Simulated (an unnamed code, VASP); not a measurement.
# Timings for BiS: r²SCAN

The system is a crystal of composition BiS. A relaxation at fixed volume at the r²SCAN level (2 atoms, 10×10×8 k mesh) needed 12 s in the unnamed code, on 2 threads of an Intel Xeon 6975P-C (Granite Rapids).

Starting cell: 2 atoms, space group P-6m2, edges of 3.726, 3.726 and 4.124 Å, angles of 90°, 90° and 120°, 24.79 Å³ per atom. Relaxation at fixed volume, run with the unnamed code. Settings: plane waves to 500 eV with PAW; a 10×10×8 k mesh; no spin polarisation. r²SCAN took 12 s on 2 threads of an Intel Xeon 6975P-C (Granite Rapids). Result: no gap.

The cell is the same as at the start above. Single point with forces, stress and fields on a grid, computed with VASP 6.6.1. Settings: plane waves to 520 eV with PAW (Bi_d, S); a 6×6×6 k mesh; no spin polarisation; PBE. Result: no gap, pressure −0.1 GPa.

The r²SCAN run was launched with `dft run input.yaml --threads 2 --pin off --max-ram 2662MiB --backend cpu --events-out ev --progress --plain --runs-dir out`.

Times are wall-clock times, each measured once on a host shared with other jobs, which makes it rough. The unnamed code was a development build of December 2026, and later builds may differ in speed. Results belong to these settings; their convergence is not shown here.
